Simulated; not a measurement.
# AlSi2H2OCl: results and run times by method

AlSi2H2OCl has 7 atoms, and is taken here as neutral and with spin multiplicity 1. A run at the CCSD(T)/def2-SVP level (96 basis functions) finished in 19 s, on 1 thread of an AMD EPYC (Zen 3).

Neighbour distances include: Si–Cl 2.10 Å, Si–Si 2.25 Å, Al–Si 2.44 to 2.53 Å, Si–O 1.67 Å. Single points, computed with an electronic-structure code. Each run used 1 thread of an AMD EPYC (Zen 3).

| Method | Basis | Energy (hartree) | Correlation energy (hartree) | HOMO–LUMO gap (eV) | Dipole (D) | Wall time | Notes |
| --- | --- | --- | --- | --- | --- | --- | --- |
| PBE0 | def2-TZVPD (233 functions) | −1357.60359 | – | 3.73 | 1.41 | 45 s | also forces |
| MP2 | def2-TZVPP (227 functions) | −1356.16267 | −0.72194 | – | – | 27 s | 21 frozen orbitals |
| CCSD(T) | def2-SVP (96 functions) | −1355.50627 | −0.61803 | – | – | 19 s | 21 frozen orbitals |

No ratio to PBE0/def2-TZVPD is drawn for MP2/def2-TZVPP or CCSD(T)/def2-SVP, since the runs differ in settings.

Another geometry was used too. Neighbour distances include: Si–Cl 2.13 Å, Si–Si 2.38 Å, Al–Si 2.44 to 2.64 Å, Si–O 1.62 Å. Single point, run with an electronic-structure code. Settings: def2-SVP (96 functions); no search from other starts. r²SCAN-D4 took 7.2 s on 1 thread of an AMD EPYC (Zen 3). Result: energy −1357.48921 hartree, HOMO–LUMO gap 2.00 eV.

The CCSD(T)/def2-SVP run was launched with `dft run input.yaml --threads 1 --pin off --max-ram 2610MiB --events-out events.jsonl --progress --plain --runs-dir runs`.

Times are wall-clock times, each measured once on a shared host, where other jobs can slow it. The times of the program are those of a development build of December 2026. Unless noted, its times include a search for a lower state from other starts. The results hold for the settings shown, and need not be converged.
